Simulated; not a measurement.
# CHBNSe: results and run times by method

CHBNSe (SMILES N=C=B[Se]) has 5 atoms, and is taken here as neutral and with spin multiplicity 2. A run at the r²SCAN-D4/def2-SVP level (79 basis functions) needed 7.2 s, on 1 thread of an Intel Xeon at 2.5 GHz (Skylake/Cascade Lake). Every run below took under ten seconds.

Neighbour distances: B–Se 1.75 Å, C–N 1.22 Å, B–C 1.42 Å, N–H 1.01 Å. Single points, run with an electronic-structure code. Settings: unrestricted. Each one ran with 1 thread of an Intel Xeon at 2.5 GHz (Skylake/Cascade Lake).

| Method | Basis | Energy (hartree) | Wall time | Notes |
| --- | --- | --- | --- | --- |
| r²SCAN-D4 | def2-SVP (79 functions) | −2519.36310 | 7.2 s | no search from other starts |
| HF | STO-3G (34 functions) | −2489.57534 | 4.8 s |  |

No cost ratio is given, since the runs differ in settings. ⟨S²⟩ of the unrestricted determinant reaches 1.13, against 0.75 for a pure spin state. A busy host probably lengthened the run of HF/STO-3G.

The r²SCAN-D4/def2-SVP run was launched with `dft run input.yaml --threads 1 --pin off --max-ram 2610MiB --events-out events.jsonl --progress --plain --runs-dir runs`.

Times are wall-clock times, each measured once on a shared host, where other jobs can slow it. The times of the program are those of a development build of December 2026. Unless noted, its times include a search for a lower state from other starts. The results hold for the settings shown, and need not be converged.
